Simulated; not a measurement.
C3H12N2Si: results and run times by method

C3H12N2Si (SMILES C[Si](C)(C)NN) has 18 atoms, and is taken here as neutral and with spin multiplicity 1. A run at the CCSD(T)/def2-TZVPP level (365 basis functions) took 12 s, on one NVIDIA H100 GPU and 2 threads of an AMD EPYC 7R13 (Zen 3). Every run below took under a minute.

Neighbour distances include: Si–N 1.73 Å, Si–C 1.87 to 1.88 Å, N–N 1.41 Å, N–H 1.01 Å. Single points, computed with an electronic-structure code. Settings: def2-TZVPP (365 functions).

Method      Energy (hartree)  Correlation energy (hartree)  HOMO–LUMO gap (eV)  Dipole (D)  Wall time  Hardware                                            Notes
LDA         −517.45029        –                             5.11                –           1.5 s      8 threads, Arm Neoverse V2
revPBE-D4   −520.57422        –                             5.17                –           2.3 s      8 threads, Arm Neoverse V2
B97M-V      −520.58046        –                             5.65                –           9.5 s      8 threads, Arm Neoverse V2
r²SCAN-D4   −520.50825        –                             6.12                0.92        5.5 s      8 threads, Arm Neoverse V2                          also forces
HSE06-D4    −520.26050        –                             6.54                –           3.9 s      8 threads, Arm Neoverse V2
PBE0-D4     −520.28168        –                             7.32                –           3.6 s      8 threads, Arm Neoverse V2
r²SCANh-D4  −520.49759        –                             6.87                –           6.0 s      8 threads, Arm Neoverse V2
PBE-QIDH    −520.15549        –                             –                   –           7.5 s      8 threads, Arm Neoverse V2                          10 frozen orbitals
MP2         −519.63554        −1.08867                      –                   –           5.5 s      8 threads, Arm Neoverse V2                          10 frozen orbitals
RPA@PBE     −520.30462        −1.81950                      –                   –           7.5 s      8 threads, Arm Neoverse V2                          10 frozen orbitals
CCSD(T)     −519.74370        −1.19683                      –                   –           12 s       1 × NVIDIA H100 + 2 threads, AMD EPYC 7R13 (Zen 3)  10 frozen orbitals

With matching settings and hardware, PBE-QIDH took about 5.0 times as long as LDA, MP2 about 3.7 times and RPA@PBE about 5.0 times. No ratio to LDA is drawn for r²SCAN-D4 or CCSD(T), since the runs differ in hardware or settings. MP2 gives 91 % of the correlation energy of CCSD(T).

The CCSD(T) run was launched with:
    dft run in.yaml --threads 2 --pin off --events-out ev --progress --plain --max-ram 22528MiB --backend cuda --devices 0, --max-vram 18GiB

Times are wall-clock times, each measured once on a shared host, where other jobs can slow it. Other jobs may have used the GPU too. The program was a development build of December 2026, and later builds may differ in speed. Unless noted, its times include a search for a lower state from other starts. The results hold for the settings shown, and need not be converged.
